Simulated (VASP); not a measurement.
# Timings for Au9C8: PBEsol and r²SCAN

The system is an interface cell of composition Au9C8. A run at the r²SCAN level (17 atoms, 9×9×1 k mesh) needed 59 min in VASP, with 1 MPI rank on an Intel Xeon.

Cell: 17 atoms, edges of 4.914, 4.914 and 21.585 Å, angles of 90°, 90° and 120°. Single point with forces and stress, run with VASP 6.6.1. Settings: plane waves to 520 eV with PAW (Au, C); a 9×9×1 k mesh; no spin polarisation. PBEsol-D4 took 41 min with 1 MPI rank on an Intel Xeon. Result: no gap, largest force 0.007 eV/Å.

Another structure of this composition: 17 atoms, edges of 4.911, 4.911 and 21.662 Å, angles of 90°, 90° and 120°. Single point with forces and stress, run with VASP 6.6.1. Settings: plane waves to 580 eV with PAW (Au, C); a 9×9×1 k mesh; no spin polarisation. r²SCAN took 59 min with 1 MPI rank on an Intel Xeon. Result: no gap, largest force 0.020 eV/Å.

The time of r²SCAN includes a first step with PBE, which took 24 min.

Each step of the r²SCAN run was launched with `mpirun -np 1 vasp_std > vasp.out`.

Times are wall-clock times, each measured once on a shared host, where other jobs can slow it. The results hold for the settings shown, and need not be converged.
